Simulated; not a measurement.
# Timings for H3OBr: PBE, CCSD(T) and more

H3OBr (SMILES Br.O) has 5 atoms, and is taken here as neutral and with spin multiplicity 1. A run at the CCSD(T)/def2-TZVPPD level (148 basis functions) took 14 s, on 2 threads of an AMD EPYC 9R14 (Zen 4). Every run below took under a minute.

Neighbour distances: Br–H 1.45 Å, O–H 0.96 Å. No bond of normal length joins H2O and HBr, which come within 1.82 Å. Single points, computed with an electronic-structure code. Each run used 2 threads of an AMD EPYC 9R14 (Zen 4).

| Method | Basis | Energy (hartree) | Correlation energy (hartree) | Wall time | Notes |
| --- | --- | --- | --- | --- | --- |
| BLYP-D4 | def2-TZVPPD (148 functions) | −2651.24469 | – | 1.0 s |  |
| PBE-D4 | def2-TZVPPD (148 functions) | −2650.76292 | – | 0.75 s |  |
| B97M-V | def2-TZVPPD (148 functions) | −2650.74259 | – | 2.9 s |  |
| r²SCAN-D4 | def2-TZVPPD (148 functions) | −2651.17654 | – | 1.5 s |  |
| HF | STO-3G (26 functions) | −2620.20122 | – | 0.10 s |  |
| B3LYP-D4 | def2-TZVPPD (148 functions) | −2651.26861 | – | 1.1 s |  |
| HSE06-D4 | def2-TZVPPD (148 functions) | −2650.85274 | – | 1.3 s |  |
| ωB97M-V | def2-TZVPPD (148 functions) | −2651.05331 | – | 3.1 s |  |
| B2PLYP | def2-TZVPPD (148 functions) | −2650.79846 | – | 1.9 s | 10 frozen orbitals |
| MP2 | def2-QZVPPD (263 functions) | −2650.01655 | −0.89582 | 4.8 s | 10 frozen orbitals |
| CCSD(T) | def2-TZVPPD (148 functions) | −2649.65845 | −0.58989 | 14 s | 10 frozen orbitals |

On like hardware and at like settings, ωB97M-V/def2-TZVPPD took about 3.1 times as long as BLYP-D4/def2-TZVPPD, B2PLYP/def2-TZVPPD about 1.9 times and CCSD(T)/def2-TZVPPD about 14 times. No ratio to BLYP-D4/def2-TZVPPD is drawn for MP2/def2-QZVPPD, since the runs differ in settings.

The CCSD(T)/def2-TZVPPD run was launched with `dft run in.yaml --threads 2 --pin off --events-out ev --progress --plain --max-ram 5222MiB`.

Times are wall-clock times, each measured once on a host shared with other jobs, which makes it rough. The program was a development build of December 2026, and later builds may differ in speed. Unless noted, its times include a search for a lower state from other starts. The results hold for the settings shown, and need not be converged.
